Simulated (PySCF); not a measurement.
# Timings for C2H3ClFN: CAM-B3LYP and PBE0

C2H3ClFN (SMILES CC#N.FCl) has 8 atoms, and is taken here as neutral and with spin multiplicity 1. An NMR calculation at the PBE0/pcSseg-2 level (229 basis functions) finished in 26 s in PySCF, on 1 thread of an Arm Neoverse V1.

Neighbour distances: Cl–F 1.68 Å, C–N 1.15 Å, C–C 1.45 Å, C–H 1.10 Å. No bond of normal length joins ClF and C2H3N, which come within 2.40 Å. NMR calculation with field gradients, computed with PySCF 2.14.0 (with in-house routines). Settings: pcSseg-2 (229 functions); density fitting. PBE0 took 26 s on 1 thread of an Arm Neoverse V1. Result: mean C shielding 123.8 ppm, mean H shielding 29.46 ppm, HOMO–LUMO gap 6.81 eV.

Another geometry was used too. Neighbour distances: Cl–F 1.68 Å, C–N 1.15 Å, C–C 1.45 Å, C–H 1.10 Å. No bond of normal length joins ClF and C2H3N, which come within 2.41 Å. TDDFT calculation with polarisability, run with PySCF 2.14.0 (with in-house routines). Settings: def2-SVPD (134 functions); density fitting. CAM-B3LYP (6 singlets and 2 triplets) took 18 s on 1 thread of an Arm Neoverse V1. Result: lowest singlet excitation 4.50 eV, HOMO–LUMO gap 9.44 eV.

Each time is the wall time of a single run on a shared host, where other jobs can slow it. The results hold for the settings shown, and need not be converged.
